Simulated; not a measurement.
# The cost of calculations on CH5NOSi2

CH5NOSi2 (SMILES O[SiH]1C=N[SiH2]1) has 10 atoms, and is taken here as neutral and with spin multiplicity 1. A run at the CCSD(T)/def2-TZVPP level (247 basis functions) needed 2.1 min, on 4 threads of an Arm Neoverse V1. Every run below took under five minutes.

Neighbour distances include: Si–Si 2.34 Å, Si–O 1.65 Å, Si–N 1.79 Å, Si–C 1.91 Å. Single points, run with an electronic-structure code. Each run used 4 threads of an Arm Neoverse V1.

| Method | Basis | Energy (hartree) | Correlation energy (hartree) | HOMO–LUMO gap (eV) | Dipole (D) | Wall time | Notes |
| --- | --- | --- | --- | --- | --- | --- | --- |
| PBE-D4 | def2-TZVPP (247 functions) | −749.69030 | – | 3.01 | 1.63 | 2.5 s | also forces |
| r²SCAN-D4 | def2-TZVPP (247 functions) | −750.03449 | – | 3.43 | 1.68 | 4.9 s | also forces |
| PBE0-D4 | def2-TZVPP (247 functions) | −749.74771 | – | 5.40 | – | 3.2 s |  |
| ωB97M-V | def2-TZVPP (247 functions) | −750.07742 | – | 9.76 | 1.74 | 13 s | also forces |
| ωB97X-V | def2-TZVPP (247 functions) | −750.02951 | – | 10.01 | – | 8.5 s |  |
| B2PLYP | def2-TZVPP (247 functions) | −749.81101 | – | – | – | 6.0 s | 13 frozen orbitals |
| MP2 | def2-QZVPP (461 functions) | −748.97642 | −0.88747 | – | – | 23 s | 13 frozen orbitals |
| CCSD(T) | def2-TZVPP (247 functions) | −748.96420 | −0.90121 | – | – | 2.1 min | 13 frozen orbitals |

With matching settings and hardware, r²SCAN-D4/def2-TZVPP took about 2.0 times as long as PBE-D4/def2-TZVPP, and ωB97M-V/def2-TZVPP about 5.3 times. No ratio to PBE-D4/def2-TZVPP is drawn for the other higher levels, since the runs differ in settings.

The CCSD(T)/def2-TZVPP run was launched with `dft run in.yaml --threads 4 --pin off --events-out ev --progress --plain --max-ram 10444MiB`.

Times are wall-clock times, each measured once on a shared host, where other jobs can slow it. The program was a development build of December 2026, and later builds may differ in speed. Unless noted, its times include a search for a lower state from other starts. Results belong to these settings; their convergence is not shown here.
